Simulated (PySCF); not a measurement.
# What HF and CCSD(T) cost for BNH2

BNH2 has 4 atoms, and is taken here with a charge of +1 and with spin multiplicity 4, which need not be its ground state. A run at the CCSD(T)/jun-cc-pV(T+d)Z level (106 basis functions) finished in 1.8 min in PySCF, on 1 thread of an Arm Neoverse V1.

Neighbour distances: B–N 1.45 Å, B–H 1.21 Å. Single points, run with PySCF 2.14.0 (with in-house routines). Settings: unrestricted. Each one ran with 1 thread of an Arm Neoverse V1.
- HF (jun-cc-pV(T+d)Z, 106 functions; density fitting): 0.49 s; energy −79.86263 hartree
- ωB97X-D3(BJ) (ma-def2-TZVP, 82 functions; density fitting): 1.3 s; energy −80.28291 hartree
- MP2 (jun-cc-pV(T+d)Z, 106 functions; 2 frozen orbitals): 2.5 s; energy −80.04222 hartree, correlation energy −0.17958 hartree
- CCSD(T) (jun-cc-pV(T+d)Z, 106 functions; 2 frozen orbitals): 1.8 min; energy −80.08255 hartree, correlation energy −0.21991 hartree

No ratio to HF/jun-cc-pV(T+d)Z is drawn for ωB97X-D3(BJ)/ma-def2-TZVP, MP2/jun-cc-pV(T+d)Z or CCSD(T)/jun-cc-pV(T+d)Z, since the runs differ in settings. MP2/jun-cc-pV(T+d)Z gives 82 % of the correlation energy of CCSD(T)/jun-cc-pV(T+d)Z. The T1 diagnostic reaches 0.048, so coupled cluster is less dependable here than usual.

Times are wall-clock times, each measured once on a shared host, where other jobs can slow it. The results hold for the settings shown, and need not be converged.
